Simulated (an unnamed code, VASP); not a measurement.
# What PBE and PBE0 cost for SrBiO2Br

The system is a crystal of composition SrBiO2Br. A run at the PBE0 level (10 atoms, 2×2×2 k mesh) needed 5.1 min in VASP, with 4 MPI ranks on an Intel Xeon Platinum 8375C (Ice Lake).

Starting cell: 10 atoms, space group Cmcm, edges of 5.730, 6.985 and 5.609 Å, angles of 90°, 90° and 65.8°, 20.47 Å³ per atom. Relaxation of cell and atoms, run with the unnamed code. Further output: DOS, Bader charges, populations and fields on a grid. Settings: plane waves to 420 eV with PAW; a 4×4×4 k mesh; no spin polarisation; started from an earlier run; PBE. Result: relaxed volume 22.11 Å³/atom, gap 3.19 eV.

Another cell: 10 atoms, space group Cmcm, edges of 5.778, 7.044 and 5.657 Å, angles of 90°, 90° and 65.8°, 21.00 Å³ per atom. Single point with forces, stress and fields on a grid, computed with VASP 6.6.1. Settings: plane waves to 520 eV with PAW (Bi_d, Br, O, Sr_sv); a 2×2×2 k mesh; no spin polarisation. PBE0 (PRECFOCK = Fast) took 5.1 min with 4 MPI ranks on an Intel Xeon Platinum 8375C (Ice Lake). Result: gap 4.92 eV, pressure −1.5 GPa, largest force 1.539 eV/Å.

The forces show that the atoms are well away from equilibrium. The time of PBE0 includes a first step with PBE, which took 26 s.

Each step of the PBE0 run was launched with `mpirun -np 4 vasp_std > vasp.out`.

Each time is the wall time of a single run on a shared host, where other jobs can slow it. The unnamed code was a development build of December 2026. Gaps are read on the k mesh, which can miss the band edges. Results belong to these settings; their convergence is not shown here.
